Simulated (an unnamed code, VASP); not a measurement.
# The cost of calculations on Ga5Al3As8

The system is a crystal of composition Ga5Al3As8. A run at the HSE06 level (16 atoms, 2×2×2 k mesh) finished in 37 min in VASP, with 4 MPI ranks on an Intel Xeon Platinum 8375C (Ice Lake).

Cell: 16 atoms, space group R3m, edges of 8.020 Å, angles of 60°, 22.80 Å³ per atom. Single points with forces, stress and bands on a path, computed with VASP 6.6.1. Settings: plane waves to 520 eV with PAW (Al, As, Ga_d).
- PBEsol+SOC (3×3×3 mesh; noncollinear spin; also populations): 8.3 min with 4 MPI ranks on an Intel Xeon 6975P-C (Granite Rapids); pressure 0.0 GPa, largest force 0.007 eV/Å
- r²SCAN (6×6×5 mesh; no spin polarisation): 21 min with 4 MPI ranks on an Intel Xeon 6975P-C (Granite Rapids); gap 1.25 eV, pressure 0.0 GPa, largest force 0.062 eV/Å
- HSE06 (2×2×2 mesh; PRECFOCK = Fast; no spin polarisation): 37 min with 4 MPI ranks on an Intel Xeon Platinum 8375C (Ice Lake); gap 1.71 eV, pressure 0.6 GPa, largest force 0.084 eV/Å

No ratio to PBEsol+SOC is drawn for r²SCAN or HSE06, since the runs differ in hardware or settings. The time of HSE06 includes a first step with PBE, which took 73 s.

Another cell: 16 atoms, space group R3m, edges of 8.013, 8.013 and 8.012 Å, angles of 60°, 22.73 Å³ per atom. Single points with bands on a path, run with the unnamed code. Settings: no spin polarisation. Hardware for each run: 4 threads of an Arm Neoverse V1.
- PBEsol (plane waves to 420 eV with PAW; 2×2×2 mesh; also forces and stress): gap 0.72 eV, pressure 0.3 GPa, largest force 0.027 eV/Å
- r²SCAN (plane waves to 500 eV with PAW; 4×4×4 mesh; also forces and stress): gap 1.28 eV, pressure 0.2 GPa, largest force 0.035 eV/Å
- HSE06 (plane waves to 420 eV with PAW; 2×2×2 mesh): gap 1.71 eV

No ratio to PBEsol is drawn for r²SCAN or HSE06, since the runs differ in settings. From PBEsol to HSE06 the gap goes from 0.72 to 1.71 eV.

Each step of the HSE06 (VASP) run was launched with `mpirun -np 4 vasp_std > vasp.out`.

Times are wall-clock times, each measured once on a host shared with other jobs, which makes it rough. Gaps are read on the k mesh, which can miss the band edges. The results hold for the settings shown, and need not be converged.
